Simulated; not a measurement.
# How long does r²SCAN take for C2H6BrSi?

C2H6BrSi (SMILES [CH2]C[SiH2]Br) has 10 atoms, and is taken here as neutral and with spin multiplicity 2. A run at the r²SCAN-D4/def2-SVP level (108 basis functions) finished in 3.6 s, on 2 threads of an Arm Neoverse V2. Every run below took under ten seconds.

Neighbour distances include: Si–Br 2.22 Å, Si–C 1.93 Å, C–C 1.46 Å, Si–H 1.45 to 1.46 Å. Single points, run with an electronic-structure code. Settings: unrestricted. Each run used 2 threads of an Arm Neoverse V2.

| Method | Basis | Energy (hartree) | Wall time | Notes |
| --- | --- | --- | --- | --- |
| r²SCAN-D4 | def2-SVP (108 functions) | −2942.91246 | 3.6 s | no search from other starts |
| HF | STO-3G (43 functions) | −2908.58035 | 0.26 s |  |

No ratio is drawn from the two times, since the runs differ in settings.

The r²SCAN-D4/def2-SVP run was launched with `dft run input.yaml --threads 2 --pin off --max-ram 4350MiB --events-out events.jsonl --progress --plain --runs-dir runs`.

Times are wall-clock times, each measured once on a shared host, where other jobs can slow it. The times of the program are those of a development build of December 2026. Unless noted, its times include a search for a lower state from other starts. Results belong to these settings; their convergence is not shown here.
